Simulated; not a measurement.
# C4H3BN2S at 3 levels of theory: results, times and hardware

C4H3BN2S (SMILES Bc1scnc1C#N) has 11 atoms, and is taken here as neutral and with spin multiplicity 1. A run at the CCSD(T)/def2-SVP level (131 basis functions) needed 76 s, on 2 threads of an Intel Xeon at 2.5 GHz (Skylake/Cascade Lake). Every run below took under five minutes.

Neighbour distances include: C–S 1.73 to 1.74 Å, C–N 1.17 to 1.37 Å, C–C 1.42 to 1.43 Å, B–C 1.53 Å. Single points, computed with an electronic-structure code. Each one ran with 2 threads of an Intel Xeon at 2.5 GHz (Skylake/Cascade Lake).

| Method | Basis | Energy (hartree) | Correlation energy (hartree) | Wall time | Notes |
| --- | --- | --- | --- | --- | --- |
| MP2 | def2-TZVPP (301 functions) | −685.67732 | −1.27257 | 60 s | 12 frozen orbitals |
| CCSD(T) | def2-SVP (131 functions) | −685.06169 | −1.12262 | 76 s | 12 frozen orbitals |

No cost ratio is given, since the runs differ in settings.

Another geometry was used too. Neighbour distances include: C–S 1.73 to 1.74 Å, C–N 1.15 to 1.35 Å, C–C 1.39 to 1.41 Å, B–C 1.53 Å. Single point, run with an electronic-structure code. Settings: def2-SVP (131 functions); no search from other starts. r²SCAN-D4 took 6.7 s on 2 threads of an Intel Xeon at 2.5 GHz (Skylake/Cascade Lake). Result: energy −686.20056 hartree, HOMO–LUMO gap 3.59 eV.

The CCSD(T)/def2-SVP run was launched with `dft run input.yaml --threads 2 --pin off --max-ram 5220MiB --events-out events.jsonl --progress --plain --runs-dir runs`.

Times are wall-clock times, each measured once on a host shared with other jobs, which makes it rough. The program was a development build of December 2026, and later builds may differ in speed. Unless noted, its times include a search for a lower state from other starts. The results hold for the settings shown, and need not be converged.
